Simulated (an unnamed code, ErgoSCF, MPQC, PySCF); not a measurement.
# LiHS at 16 levels of theory: results, times and hardware

LiHS (SMILES [Li][SH]) has 3 atoms, and is taken here as neutral and with spin multiplicity 1. A run at the CCSD(T)/def2-QZVPP level (135 basis functions) finished in 4.6 s in the unnamed code, on 2 threads of an AMD EPYC 7R13 (Zen 3).

Neighbour distances: Li–S 2.14 Å, S–H 1.34 Å. Single points, run with the unnamed code. Hardware for each run: 2 threads of an AMD EPYC 7R13 (Zen 3).

| Method | Basis | Energy (hartree) | Correlation energy (hartree) | HOMO–LUMO gap (eV) | Dipole (D) | Wall time | Notes |
| --- | --- | --- | --- | --- | --- | --- | --- |
| LDA | def2-TZVPP (75 functions) | −404.84088 | – | 2.89 | – | 0.42 s |  |
| revPBE-D4 | def2-TZVPP (75 functions) | −406.29054 | – | 2.55 | – | 0.76 s |  |
| B97M-V | def2-TZVPP (75 functions) | −406.28519 | – | 3.03 | – | 1.6 s |  |
| r²SCAN-D4 | def2-TZVPP (75 functions) | −406.32851 | – | 3.67 | 6.91 | 1.7 s | also forces |
| HSE06-D4 | def2-TZVPP (75 functions) | −406.19370 | – | 3.62 | – | 0.86 s |  |
| PBE0-D4 | def2-TZVPP (75 functions) | −406.20220 | – | 4.31 | – | 0.70 s |  |
| ωB97X-V | def2-TZVPP (75 functions) | −406.29470 | – | 7.79 | – | 1.3 s |  |
| PBE-QIDH | def2-TZVPP (75 functions) | −406.12012 | – | – | – | 0.86 s | 5 frozen orbitals |
| RPA@PBE | def2-TZVPP (75 functions) | −406.00005 | −0.40050 | – | – | 1.0 s | 5 frozen orbitals |
| CCSD(T) | def2-TZVPP (75 functions) | −405.87090 | −0.25747 | – | – | 0.96 s | 5 frozen orbitals |
| CCSD(T) | def2-QZVPP (135 functions) | −405.90231 | −0.27610 | – | – | 4.6 s | 5 frozen orbitals |

No ratio to LDA/def2-TZVPP is drawn for the higher levels, because of different settings or a very short run.

Another geometry was used too. Neighbour distances: Li–S 2.14 Å, S–H 1.32 Å. Single points, run with MPQC 2.3.1. Settings: started from an earlier run. Each run used 1 thread of an Arm Neoverse V1.

| Method | Basis | Energy (hartree) | Correlation energy (hartree) | HOMO–LUMO gap (eV) | Notes |
| --- | --- | --- | --- | --- | --- |
| BP86 | 6-311G** (50 functions) | −406.39684 | – | 3.05 |  |
| PBE0 | def2-SVP (32 functions) | −406.05344 | – | 4.05 | also forces |
| MP2 | def2-SVP (32 functions) | −405.60726 | −0.14042 | – | 5 frozen orbitals; also forces |

No ratio to BP86/6-311G** is drawn for PBE0/def2-SVP or MP2/def2-SVP, since the runs differ in settings.

Neighbour distances: Li–S 2.14 Å, S–H 1.34 Å. NMR calculations, run with PySCF 2.14.0 (with in-house routines). Settings: pcSseg-2 (78 functions); density fitting. Each one ran with 1 thread of an Arm Neoverse N1.

| Method | Mean H shielding (ppm) | HOMO–LUMO gap (eV) |
| --- | --- | --- |
| KT3 | 33.36 | 2.42 |
| ωB97X-D | 33.22 | 7.30 |

Neighbour distances: Li–S 2.14 Å, S–H 1.32 Å. Single points, run with ErgoSCF 3.8.

| Method | Basis | Energy (hartree) | Dipole (D) | Hardware |
| --- | --- | --- | --- | --- |
| OLYP | def2-TZVPD (72 functions) | −406.37376 | 6.66 | 1 thread, Intel Xeon at 2.5 GHz (Skylake/Cascade Lake) |
| PBE0 | def2-SVP (32 functions) | −406.05343 | 6.55 | 1 thread, Arm Neoverse V1 |

The CCSD(T)/def2-QZVPP run was launched with `dft run in.yaml --threads 2 --pin off --events-out ev --progress --plain --max-ram 32768MiB --backend cpu`.

Times are wall-clock times, each measured once on a host shared with other jobs, which makes it rough. The unnamed code was a development build of December 2026, and later builds may differ in speed. Unless noted, its times include a search for a lower state from other starts. Results belong to these settings; their convergence is not shown here.
